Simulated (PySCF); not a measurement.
# What PBE and B3LYP cost for CH4FInTe

CH4FInTe (SMILES [CH3][In]([F])[TeH]) has 8 atoms, and is taken here as neutral and with spin multiplicity 1. A run at the B3LYP/def2-TZVP level (186 basis functions) needed 4.9 min in PySCF, on 1 thread of an Intel Xeon at 2.5 GHz (Skylake/Cascade Lake). Every run below took under ten minutes.

Neighbour distances include: In–Te 2.68 Å, In–F 1.96 Å, In–C 2.13 Å, Te–H 1.66 Å. Single points with forces, computed with PySCF 2.14.0. Settings: def2-TZVP (186 functions); core potential. Each one ran with 1 thread of an Intel Xeon at 2.5 GHz (Skylake/Cascade Lake).

| Method | Energy (hartree) | HOMO–LUMO gap (eV) | Dipole (D) | Wall time |
| --- | --- | --- | --- | --- |
| PBE | −598.48782 | 3.58 | 2.96 | 4.9 min |
| HF | −595.97664 | 10.16 | 3.24 | 3.2 min |
| B3LYP | −598.80763 | 4.89 | 3.12 | 4.9 min |
| PBE0 | −598.51056 | 5.40 | 3.07 | 4.9 min |

At the same numerical settings on the same kind of machine, PBE0 took about as long as PBE.

The B3LYP run was launched with `OMP_NUM_THREADS=1 python run.py`.

Each time is the wall time of a single run on a host shared with other jobs, which makes it rough. The results hold for the settings shown, and need not be converged.
